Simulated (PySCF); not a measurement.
# C2H10GeSSi at 2 levels of theory: results, times and hardware

C2H10GeSSi (SMILES [SiH3]CS[CH2][GeH3]) has 15 atoms, and is taken here as neutral and with spin multiplicity 1. A run at the PBE0/def2-TZVP level (244 basis functions) took 17 s in PySCF, on 1 thread of an Arm Neoverse V2.

Neighbour distances include: Ge–C 1.97 Å, C–S 1.82 to 1.83 Å, Si–C 1.91 Å, Ge–H 1.49 to 1.50 Å. NMR calculation, computed with PySCF 2.14.0 (with in-house routines). Settings: pcSseg-1 (173 functions); density fitting; continuum solvent, cyclohexane. WP04 took 20 s on 1 thread of an Arm Neoverse V2. Result: mean C shielding 151.5 ppm, mean H shielding 29.27 ppm, HOMO–LUMO gap 6.06 eV.

The geometry is the same as above. Single point, computed with PySCF 2.14.0 (with in-house routines). Settings: def2-TZVP (244 functions); density fitting; continuum solvent, cyclohexane. PBE0 took 17 s on 1 thread of an Arm Neoverse V2. Result: energy −2846.31865 hartree, HOMO–LUMO gap 6.57 eV, dipole 1.68 D.

Times are wall-clock times, each measured once on a shared host, where other jobs can slow it. Results belong to these settings; their convergence is not shown here.
